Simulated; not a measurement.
# The cost of calculations on FeNi

The system is a crystal of composition FeNi. A run at the B3LYP level (2 atoms, 5×5×4 k mesh) took 20 s, on 2 threads of an Intel Xeon 6975P-C (Granite Rapids). Every run below took under ten minutes.

Cell: 2 atoms, space group P4/mmm, edges of 2.533, 2.533 and 3.582 Å, angles of 90°, 11.49 Å³ per atom. Single points with forces and stress, run with an electronic-structure code. Settings: spin-polarised.
- LDA (all-electron LAPW; 10×10×8 mesh; also bands on a path): 33 s on 2 threads of an Arm Neoverse V2; no gap, pressure −19.2 GPa, net moment 3.27 μB
- PBEsol (all-electron LAPW; 10×10×8 mesh; also bands on a path): 34 s on 2 threads of an Arm Neoverse V2; no gap, pressure −11.6 GPa, net moment 3.31 μB
- r²SCAN (plane waves to 500 eV with PAW; 8×8×6 mesh; also populations): 19 s on 1 thread of an Arm Neoverse V1; no gap, pressure −6.5 GPa, net moment 3.45 μB
- B3LYP (plane waves to 420 eV with PAW; 5×5×4 mesh): 20 s on 2 threads of an Intel Xeon 6975P-C (Granite Rapids); no gap, pressure 6.9 GPa, net moment 3.82 μB

No ratio to LDA is drawn for r²SCAN or B3LYP, since the runs differ in hardware and settings.

The starting cell is the same as above. Relaxations of cell and atoms, computed with an electronic-structure code. Further output: populations and fields on a grid. Settings: spin-polarised.
- PBE (plane waves to 420 eV with PAW; 22×22×16 mesh): 4.8 min on 1 thread of an Intel Xeon at 2.7 GHz; relaxed volume 11.32 Å³/atom, no gap, net moment 3.27 μB
- r²SCAN (plane waves to 500 eV with PAW; 16×16×12 mesh): 8.1 min on 1 thread of an Arm Neoverse V1; relaxed volume 11.16 Å³/atom, no gap, net moment 3.53 μB

No ratio is drawn from the two times, since the runs differ in hardware and settings.

The B3LYP run was launched with `dft run input.yaml --threads 2 --pin off --max-ram 5632MiB --backend cpu --events-out ev --progress --plain --runs-dir out`.

Each time is the wall time of a single run on a host shared with other jobs, which makes it rough. The program was a development build of December 2026, and later builds may differ in speed. With spin, its times can include a search for a lower state. The 5×5×4 mesh is coarse, and a denser one would cost more. Some runs may not have reached the lowest state. Results belong to these settings; their convergence is not shown here.
